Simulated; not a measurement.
# Timings for Li14O7: PBE, HSE06 and more

The system is a slab of composition Li14O7. A run at the HSE06 level (21 atoms, 6×4×1 k mesh) took 4.8 min, on 4 threads of an Intel Xeon at 2.5 GHz (Skylake/Cascade Lake).

Cell: 21 atoms, edges of 3.270, 4.625 and 23.811 Å, angles of 90°. Single points with fields on a grid, computed with an electronic-structure code. Settings: plane waves to 420 eV with PAW (an earlier set); no spin polarisation. Hardware for each run: 4 threads of an Intel Xeon at 2.5 GHz (Skylake/Cascade Lake).

| Method | k mesh | Gap (eV) | Largest force (eV/Å) | Wall time | Notes |
| --- | --- | --- | --- | --- | --- |
| PBE | 12×10×1 | 3.45 | 0.009 | 75 s | also forces |
| HSE06 | 6×4×1 | 4.69 | – | 4.8 min |  |

No ratio is drawn from the two times, since the runs differ in settings.

Another structure of this composition, at the start: 21 atoms, edges of 3.225, 4.560 and 23.674 Å, angles of 90°. Relaxation of the atoms, computed with an electronic-structure code. Settings: plane waves to 500 eV with PAW (an earlier set); a 7×5×1 k mesh; no spin polarisation. r²SCAN+rVV10 took 3.8 min on 4 threads of an AMD EPYC (Zen 3). Result: gap 3.87 eV.

The HSE06 run was launched with `dft run input.yaml --threads 4 --pin off --max-ram 12288MiB --backend cpu --events-out ev --progress --plain --runs-dir out`.

Each time is the wall time of a single run on a shared host, where other jobs can slow it. The program was a development build of December 2026, and later builds may differ in speed. Gaps lie between the cell's highest filled and lowest empty level on the k mesh. Results belong to these settings; their convergence is not shown here.
